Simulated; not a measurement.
# What PBE and r²SCAN cost for Ga2SnO

The system is a crystal of composition Ga2SnO. A run at the r²SCAN level (8 atoms, 8×8×4 k mesh) finished in 30 s, on 1 thread of an Intel Xeon 6975P-C (Granite Rapids). Every run below took under a minute.

Cell: 8 atoms, space group P4/nmm, edges of 3.873, 3.873 and 10.393 Å, angles of 90°, 19.48 Å³ per atom. Single points with forces and stress, run with an electronic-structure code. Settings: no spin polarisation. Hardware for each run: 1 thread of an Intel Xeon 6975P-C (Granite Rapids).

| Method | Basis | k mesh | Gap (eV) | Pressure (GPa) | Largest force (eV/Å) | Wall time |
| --- | --- | --- | --- | --- | --- | --- |
| PBE | PAW, 420 eV | 6×6×2 | none | −0.1 | 0.052 | 8.6 s |
| r²SCAN | PAW, 500 eV | 8×8×4 | none | −3.6 | 0.202 | 30 s |

No ratio is drawn from the two times, since the runs differ in settings.

The r²SCAN run was launched with `dft run input.yaml --threads 1 --pin off --max-ram 2560MiB --backend cpu --events-out ev --progress --plain --runs-dir out`.

Times are wall-clock times, each measured once on a shared host, where other jobs can slow it. The times of the program are those of a development build of December 2026. Results belong to these settings; their convergence is not shown here.
